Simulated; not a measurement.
# C48H38: results and run times by method

C48H38 has 86 atoms, and is taken here with a charge of −1 and with spin multiplicity 2. A run at the PBE0-D4/def2-SVP level (862 basis functions) took 25 s, on one NVIDIA H100 GPU and 4 threads of an AMD EPYC 7R13 (Zen 3). Every run below took under a minute.

Neighbour distances: C–C 1.35 to 1.47 Å, C–H 1.10 Å. Single points, run with an electronic-structure code. Settings: def2-SVP (862 functions); unrestricted; no search from other starts; density fitting. Hardware for each run: one NVIDIA H100 GPU and 4 threads of an AMD EPYC 7R13 (Zen 3).

| Method | Energy (hartree) | Wall time | Notes |
| --- | --- | --- | --- |
| PBE-D4 | −1848.45063 | 12 s | started from an earlier run |
| PBE0-D4 | −1848.60328 | 25 s |  |

No ratio is drawn from the two times, since the runs differ in settings.

The PBE0-D4 run was launched with `dft run in.yaml --threads 4 --pin off --events-out ev --progress --plain --max-ram 66560MiB --backend cuda --devices 0, --max-vram 37GiB`.

Times are wall-clock times, each measured once on a host shared with other jobs, which makes it rough. Other jobs may have used the GPU too. The program was a development build of December 2026, and later builds may differ in speed. The results hold for the settings shown, and need not be converged.
